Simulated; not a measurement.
# AlSiH2Cl2: results and run times by method

AlSiH2Cl2 has 6 atoms, and is taken here with a charge of +1 and with spin multiplicity 1. A run at the CCSD(T)/def2-TZVPP level (196 basis functions) took 54 s, on 2 threads of an Arm Neoverse V1.

Neighbour distances: Al–Cl 2.06 to 2.47 Å, Al–Si 2.53 Å, Cl–H 1.29 Å, Si–H 1.53 Å. Single points, computed with an electronic-structure code. Settings: def2-TZVPP (196 functions). Each one ran with 2 threads of an Arm Neoverse V1.
- PBE-D4: 2.8 s; energy −1452.66275 hartree
- r²SCAN-D4: 6.5 s; energy −1453.19724 hartree
- B3LYP-D4: 3.7 s; energy −1453.39913 hartree
- PBE0-D4: 4.4 s; energy −1452.78172 hartree, HOMO–LUMO gap 3.55 eV
- ωB97M-V: 14 s; energy −1453.23739 hartree
- CCSD(T) (20 frozen orbitals): 54 s; energy −1451.45731 hartree, correlation energy −0.62643 hartree

With matching settings and hardware, r²SCAN-D4 took about 2.4 times as long as PBE-D4, ωB97M-V about 4.9 times and CCSD(T) about 20 times.

The CCSD(T) run was launched with `dft run in.yaml --threads 2 --pin off --events-out ev --progress --plain --max-ram 4352MiB`.

Times are wall-clock times, each measured once on a shared host, where other jobs can slow it. The program was a development build of December 2026, and later builds may differ in speed. Unless noted, its times include a search for a lower state from other starts. Results belong to these settings; their convergence is not shown here.
